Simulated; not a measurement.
# C4H10OSe: results and run times by method

C4H10OSe (SMILES CC[Se]COC) has 16 atoms, and is taken here as neutral and with spin multiplicity 1. A run at the CCSD(T)/def2-SVP level (152 basis functions) needed 53 s, on 4 threads of an Arm Neoverse V1. Every run below took under a minute.

Neighbour distances: C–Se 1.98 to 2.00 Å, C–O 1.39 to 1.41 Å, C–C 1.52 Å, C–H 1.10 to 1.11 Å. Single points, computed with an electronic-structure code. Each one ran with 4 threads of an Arm Neoverse V1.

| Method | Basis | Energy (hartree) | Correlation energy (hartree) | Wall time | Notes |
| --- | --- | --- | --- | --- | --- |
| MP2 | def2-TZVPP (343 functions) | −2633.28449 | −1.21917 | 12 s | 14 frozen orbitals |
| CCSD(T) | def2-SVP (152 functions) | −2632.59372 | −1.09167 | 53 s | 14 frozen orbitals |

No ratio is drawn from the two times, since the runs differ in settings.

Another geometry was used too. Neighbour distances: C–Se 1.98 to 2.00 Å, C–O 1.37 to 1.41 Å, C–C 1.51 Å, C–H 1.09 to 1.10 Å. Single point, run with an electronic-structure code. Settings: def2-SVP (152 functions); no search from other starts. r²SCAN-D4 took 2.2 s on 4 threads of an Arm Neoverse V1. Result: energy −2634.59014 hartree.

The CCSD(T)/def2-SVP run was launched with `dft run input.yaml --threads 4 --pin off --max-ram 7830MiB --events-out events.jsonl --progress --plain --runs-dir runs`.

Times are wall-clock times, each measured once on a shared host, where other jobs can slow it. The times of the program are those of a development build of December 2026. Unless noted, its times include a search for a lower state from other starts. The results hold for the settings shown, and need not be converged.
